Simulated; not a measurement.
How long does CCSDT(Q) take for GaP2H?

GaP2H has 4 atoms, and is taken here with a charge of +1 and with spin multiplicity 4, which need not be its ground state. A run at the CCSDT(Q)/cc-pVDZ level (68 basis functions) needed 1.9 min, on 1 thread of an Arm Neoverse V2. Every run below took under five minutes.

Neighbour distances: Ga–P 2.63 to 2.67 Å, P–P 2.09 Å, P–H 1.43 Å. Single points, computed with an electronic-structure code. Settings: cc-pVDZ (68 functions); unrestricted. Each run used 1 thread of an Arm Neoverse V2.

Method    Energy (hartree)  Correlation energy (hartree)  Wall time  Notes
PBE       −2607.18777       –                             3.0 s
revPBE    −2607.53045       –                             3.0 s
r²SCAN    −2607.72239       –                             9.0 s
HF        −2604.99621       –                             2.1 s
B3LYP     −2607.87438       –                             4.7 s
PBE0      −2607.28184       –                             4.5 s
ωB97M-V   −2607.64265       –                             22 s
B2PLYP    −2607.11107       –                             5.5 s      24 frozen orbitals
MP2       −2605.21252       −0.21631                      4.1 s      24 frozen orbitals; also forces
RPA@PBE   −2605.38557       −0.43171                      6.0 s      24 frozen orbitals
CCSD(T)   −2605.26905       −0.27284                      9.0 s      24 frozen orbitals
CCSDT(Q)  −2605.27188       −0.27566                      1.9 min    24 frozen orbitals

No ratio to PBE is drawn for the higher levels, because of different settings or searches for a lower state. CCSDT(Q) lies 2.83 millihartree below CCSD(T).

The CCSDT(Q) run was launched with:
    dft run in.yaml --threads 1 --pin off --events-out ev --progress --plain --max-ram 2393MiB

Each time is the wall time of a single run on a shared host, where other jobs can slow it. The program was a development build of December 2026, and later builds may differ in speed. Unless noted, its times include a search for a lower state from other starts. Results belong to these settings; their convergence is not shown here.
